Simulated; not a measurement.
# B5 at 4 levels of theory: results, times and hardware

B5 has 5 atoms, and is taken here with a charge of +1 and with spin multiplicity 1. A run at the CCSD(T)/def2-TZVPP level (155 basis functions) took 13 s, on 4 threads of an Arm Neoverse N1, building on an earlier run. Every run below took under a minute.

Neighbour distances: B–B 1.58 to 1.84 Å. Single points, computed with an electronic-structure code. Settings: no search from other starts; started from an earlier run. Each one ran with 4 threads of an Arm Neoverse N1.

| Method | Basis | Energy (hartree) | Correlation energy (hartree) | HOMO–LUMO gap (eV) | Wall time | Notes |
| --- | --- | --- | --- | --- | --- | --- |
| PBE-D4 | def2-TZVP (155 functions) | −123.48936 | – | 1.18 | 1.4 s |  |
| r²SCAN-D4 | def2-TZVP (155 functions) | −123.59186 | – | 1.40 | 2.7 s |  |
| PBE0-D4 | def2-TZVP (155 functions) | −123.49450 | – | 2.80 | 1.7 s |  |
| CCSD(T) | def2-TZVPP (155 functions) | −123.32748 | −0.49630 | – | 13 s | 5 frozen orbitals |

No ratio to PBE-D4/def2-TZVP is drawn for r²SCAN-D4/def2-TZVP, PBE0-D4/def2-TZVP or CCSD(T)/def2-TZVPP, because of different settings or a start from an earlier run.

The CCSD(T)/def2-TZVPP run was launched with `dft run in.yaml --threads 4 --pin off --events-out ev --progress --plain --max-ram 3916MiB`.

Each time is the wall time of a single run on a shared host, where other jobs can slow it. The program was a development build of December 2026, and later builds may differ in speed. The results hold for the settings shown, and need not be converged.
